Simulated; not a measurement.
# The cost of calculations on C4H4BN3

C4H4BN3 (SMILES Bc1ncc(C#N)[nH]1) has 12 atoms, and is taken here as neutral and with spin multiplicity 1. A run at the r²SCAN-D4/def2-SVP level (132 basis functions) needed 2.6 s, on 2 threads of an Intel Xeon at 2.7 GHz. Every run below took under ten seconds.

Neighbour distances include: C–N 1.15 to 1.37 Å, C–C 1.40 Å, B–C 1.53 Å, N–H 1.01 Å. Single points, computed with an electronic-structure code. Hardware for each run: 2 threads of an Intel Xeon at 2.7 GHz.

| Method | Basis | Energy (hartree) | HOMO–LUMO gap (eV) | Wall time | Notes |
| --- | --- | --- | --- | --- | --- |
| r²SCAN-D4 | def2-SVP (132 functions) | −343.45061 | 3.64 | 2.6 s | no search from other starts |
| HF | STO-3G (44 functions) | −337.49241 | – | 0.45 s |  |

No cost ratio is given, since the runs differ in settings.

The r²SCAN-D4/def2-SVP run was launched with `dft run input.yaml --threads 2 --pin off --max-ram 5220MiB --events-out events.jsonl --progress --plain --runs-dir runs`.

Times are wall-clock times, each measured once on a shared host, where other jobs can slow it. The program was a development build of December 2026, and later builds may differ in speed. Unless noted, its times include a search for a lower state from other starts. Results belong to these settings; their convergence is not shown here.
